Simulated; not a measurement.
Timings for C2H6F4HfO: PBE, CCSD(T) and more

C2H6F4HfO has 14 atoms, and is taken here as neutral and with spin multiplicity 1. A run at the CCSD(T)/def2-TZVP level (286 basis functions) finished in 3.5 min, on 8 threads of an AMD EPYC 9R45 (Zen 5). Every run below took under five minutes.

Neighbour distances: Hf–F 1.91 to 1.93 Å, Hf–O 2.33 Å, C–O 1.42 Å, C–H 1.10 Å. Single points, computed with an electronic-structure code. Settings: core potential. Each one ran with 8 threads of an AMD EPYC 9R45 (Zen 5).

Method     Basis                      Energy (hartree)  Dipole (D)  Wall time  Notes
LDA        def2-TZVPP                 −599.11345        5.45        0.95 s     also forces
PBE-D4     def2-TZVPP                 −602.51023        5.35        1.3 s      also forces
B97M-V     def2-TZVPP                 −602.89383        5.44        4.4 s      also forces
r²SCAN-D4  def2-TZVPP                 −602.83264        5.49        2.1 s      also forces
B3LYP-D4   def2-TZVPP                 −603.09262        5.58        2.4 s      also forces
PBE0-D4    def2-TZVPP                 −602.48098        5.58        2.3 s      also forces
ωB97M-V    def2-TZVPP                 −602.81142        5.62        5.0 s      also forces
B2PLYP     def2-TZVPP                 −602.62193        –           3.1 s
MP2        def2-TZVPP                 −601.86510        –           2.2 s
CCSD(T)    def2-TZVP (286 functions)  −601.88565        –           3.5 min

At the same numerical settings on the same kind of machine, r²SCAN-D4/def2-TZVPP took about 1.7 times as long as PBE-D4/def2-TZVPP, and ωB97M-V/def2-TZVPP about 3.9 times. No ratio to PBE-D4/def2-TZVPP is drawn for B2PLYP/def2-TZVPP, MP2/def2-TZVPP or CCSD(T)/def2-TZVP, since the runs differ in settings.

The CCSD(T)/def2-TZVP run was launched with:
    dft run input.yaml --threads 8 --pin off --max-ram 18432MiB --backend cpu --events-out ev --progress --plain --runs-dir out

Each time is the wall time of a single run on a host shared with other jobs, which makes it rough. The program was a development build of December 2026, and later builds may differ in speed. Unless noted, its times include a search for a lower state from other starts. Results belong to these settings; their convergence is not shown here.
